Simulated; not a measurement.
What r²SCAN and PBE0 cost for SiNH3Cl

SiNH3Cl (SMILES [NH-][SiH2]Cl) has 6 atoms, and is taken here with a charge of −1 and with spin multiplicity 3, which need not be its ground state. A run at the PBE0/def2-TZVPD level (153 basis functions) finished in 32 s, on 1 thread of an Arm Neoverse V1. Every run below took under a minute.

Neighbour distances: Si–Cl 2.25 Å, Si–N 1.65 Å, Si–H 1.50 to 1.52 Å, N–H 1.02 Å. Single point, run with an electronic-structure code. Settings: def2-TZVPD (153 functions); unrestricted. PBE0 took 32 s on 1 thread of an Arm Neoverse V1. Result: energy −805.90041 hartree.

Another geometry was used too. Neighbour distances: Si–Cl 2.12 Å, Si–N 1.64 Å, Si–H 1.50 Å, N–H 1.01 Å. Single point, run with an electronic-structure code. Settings: def2-SVPD (95 functions); unrestricted; no search from other starts. r²SCAN-D4 took 6.9 s on 1 thread of an Arm Neoverse V1. Result: energy −805.83711 hartree.

The PBE0/def2-TZVPD run was launched with:
    dft run input.yaml --threads 1 --pin off --max-ram 2610MiB --events-out events.jsonl --progress --plain --runs-dir runs

Each time is the wall time of a single run on a shared host, where other jobs can slow it. The program was a development build of December 2026, and later builds may differ in speed. Unless noted, its times include a search for a lower state from other starts. Results belong to these settings; their convergence is not shown here.
